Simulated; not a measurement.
Timings for Si5C3: PBE and r²SCAN

The system is a crystal of composition Si5C3. A run at the r²SCAN level (8 atoms, 12×12×12 k mesh) needed 2.1 min, on 1 thread of an Arm Neoverse V1. Every run below took under ten minutes.

Cell: 8 atoms, space group R3m, edges of 11.331 Å, angles of 16.1°, 12.22 Å³ per atom. Single points with forces and stress, computed with an electronic-structure code. Settings: a 12×12×12 k mesh; no spin polarisation. Hardware for each run: 1 thread of an Arm Neoverse V1.

Method  Basis        Gap (eV)  Pressure (GPa)  Largest force (eV/Å)  Wall time  Notes
PBE     PAW, 420 eV  none      0.0             0.002                 5.5 min    also bands on a path, DOS, Bader charges, populations and fields on a grid
r²SCAN  PAW, 500 eV  none      −2.5            0.249                 2.1 min

No ratio is drawn from the two times, since the runs differ in settings.

The r²SCAN run was launched with:
    dft run input.yaml --threads 1 --pin off --max-ram 2560MiB --backend cpu --events-out ev --progress --plain --runs-dir out

Times are wall-clock times, each measured once on a shared host, where other jobs can slow it. The times of the program are those of a development build of December 2026. The results hold for the settings shown, and need not be converged.
